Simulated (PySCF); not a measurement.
# What B97-D and PBE0 cost for C7H10

C7H10 (SMILES C=C1C=C1CCC) has 17 atoms, and is taken here as neutral and with spin multiplicity 1. A TDDFT calculation at the PBE0/def2-SVPD level (220 basis functions) took 32 s in PySCF, on 1 thread of an Intel Xeon Platinum 8488C (Sapphire Rapids). Every run below took under a minute.

Neighbour distances: C–C 1.31 to 1.53 Å, C–H 1.06 to 1.10 Å. TDDFT calculations with polarisability, run with PySCF 2.14.0 (with in-house routines). Settings: def2-SVPD (220 functions); density fitting. Each one ran with 1 thread of an Intel Xeon Platinum 8488C (Sapphire Rapids).

| Method | Lowest singlet excitation (eV) | HOMO–LUMO gap (eV) | Wall time | Notes |
| --- | --- | --- | --- | --- |
| B97-D | 3.99 | 3.64 | 33 s | 3 singlets |
| PBE0 | 4.57 | 5.69 | 32 s | 6 singlets and 2 triplets |

No cost ratio is given, since the runs differ in settings.

Each time is the wall time of a single run on a shared host, where other jobs can slow it. The results hold for the settings shown, and need not be converged.
